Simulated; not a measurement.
# CH5ClInSi: results and run times by method

CH5ClInSi (SMILES C[SiH][InH][Cl]) has 9 atoms, and is taken here as neutral and with spin multiplicity 2. A run at the r²SCAN-D4/def2-SVP level (101 basis functions) finished in 4.5 s, on 2 threads of an Arm Neoverse V2. Every run below took under ten seconds.

Neighbour distances include: In–Cl 2.37 Å, In–Si 2.67 Å, Si–C 1.92 Å, In–H 1.86 Å. Single points, computed with an electronic-structure code. Settings: unrestricted. Hardware for each run: 2 threads of an Arm Neoverse V2.

| Method | Basis | Energy (hartree) | Wall time | Notes |
| --- | --- | --- | --- | --- |
| r²SCAN-D4 | def2-SVP (101 functions) | −980.66665 | 4.5 s | no search from other starts; core potential |
| HF | STO-3G (55 functions) | −6463.42854 | 0.72 s |  |

No cost ratio is given, since the runs differ in settings.

The r²SCAN-D4/def2-SVP run was launched with `dft run input.yaml --threads 2 --pin off --max-ram 4350MiB --events-out events.jsonl --progress --plain --runs-dir runs`.

Each time is the wall time of a single run on a host shared with other jobs, which makes it rough. The times of the program are those of a development build of December 2026. Unless noted, its times include a search for a lower state from other starts. Results belong to these settings; their convergence is not shown here.
